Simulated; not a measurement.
# How long does CCSD(T) take for C3H5Si?

C3H5Si (SMILES [CH+]=C=[SiH]C) has 9 atoms, and is taken here with a charge of +1 and with spin multiplicity 1. A run at the CCSD(T)/def2-TZVPP level (205 basis functions) finished in 28 s, on 2 threads of an Intel Xeon at 2.3 GHz.

Neighbour distances: Si–C 1.75 to 1.81 Å, C–C 1.21 Å, Si–H 1.47 Å, C–H 1.07 to 1.10 Å. Single points, computed with an electronic-structure code. Settings: def2-TZVPP (205 functions). Each one ran with 2 threads of an Intel Xeon at 2.3 GHz.
- PBE-D4: 1.9 s; energy −406.20814 hartree
- r²SCAN-D4: 2.6 s; energy −406.41408 hartree
- B3LYP-D4: 2.2 s; energy −406.55174 hartree
- PBE0-D4: 2.3 s; energy −406.24578 hartree, HOMO–LUMO gap 5.40 eV
- ωB97M-V: 5.5 s; energy −406.43781 hartree
- CCSD(T) (8 frozen orbitals): 28 s; energy −405.80597 hartree, correlation energy −0.62785 hartree

With matching settings and hardware, r²SCAN-D4 took about 1.3 times as long as PBE-D4, ωB97M-V about 2.9 times and CCSD(T) about 14 times.

The CCSD(T) run was launched with `dft run in.yaml --threads 2 --pin off --events-out ev --progress --plain --max-ram 4352MiB`.

Times are wall-clock times, each measured once on a host shared with other jobs, which makes it rough. The program was a development build of December 2026, and later builds may differ in speed. Unless noted, its times include a search for a lower state from other starts. The results hold for the settings shown, and need not be converged.
